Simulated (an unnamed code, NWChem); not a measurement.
# BPH3F3 at 3 levels of theory: results, times and hardware

BPH3F3 has 8 atoms, and is taken here as neutral and with spin multiplicity 1. A run at the B3LYP/6-31G* level (85 basis functions) took 32 s in NWChem, on 1 thread of an Intel Xeon Platinum 8559C (Emerald Rapids).

Neighbour distances: B–P 2.36 Å, B–F 1.33 Å, P–H 1.38 Å. Single points with forces, computed with NWChem 7.3.0. Hardware for each run: 1 thread of an Intel Xeon Platinum 8559C (Emerald Rapids).
- HF (3-21G, 55 functions): 2.5 s; energy −662.16750 hartree, HOMO–LUMO gap 16.36 eV, dipole 4.10 D
- B3LYP (6-31G*, 85 functions; Cartesian functions): 32 s; energy −667.69002 hartree, HOMO–LUMO gap 8.85 eV, dipole 3.66 D

No cost ratio is given, since the runs differ in settings.

Neighbour distances: B–P 2.36 Å, B–F 1.33 Å, P–H 1.38 Å. Single point, run with the unnamed code. Settings: def2-SVP (89 functions); no search from other starts. r²SCAN-D4 result: energy −667.17466 hartree.

The B3LYP/6-31G* run was launched with `python run.py`.

Each time is the wall time of a single run on a host shared with other jobs, which makes it rough. The unnamed code was a development build of December 2026. Results belong to these settings; their convergence is not shown here.
